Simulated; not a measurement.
# CHBFOZn: results and run times by method

CHBFOZn (SMILES FB1O[CH]1[Zn]) has 6 atoms, and is taken here as neutral and with spin multiplicity 2. A run at the r²SCAN-D4/def2-SVP level (92 basis functions) needed 1.4 s, on 2 threads of an Intel Xeon 6975P-C (Granite Rapids). Every run below took under ten seconds.

Neighbour distances include: Zn–C 2.12 Å, C–O 1.55 Å, B–F 1.31 Å, B–O 1.33 Å. Single points, run with an electronic-structure code. Settings: unrestricted. Each run used 2 threads of an Intel Xeon 6975P-C (Granite Rapids).
- r²SCAN-D4 (def2-SVP, 92 functions; no search from other starts): 1.4 s; energy −2017.43280 hartree
- HF (STO-3G, 39 functions): 1.6 s; energy −1991.71283 hartree

No cost ratio is given, since the runs differ in settings. ⟨S²⟩ of the unrestricted determinant reaches 1.76, against 0.75 for a pure spin state.

The r²SCAN-D4/def2-SVP run was launched with `dft run input.yaml --threads 2 --pin off --max-ram 4350MiB --events-out events.jsonl --progress --plain --runs-dir runs`.

Times are wall-clock times, each measured once on a host shared with other jobs, which makes it rough. The program was a development build of December 2026, and later builds may differ in speed. Unless noted, its times include a search for a lower state from other starts. Results belong to these settings; their convergence is not shown here.
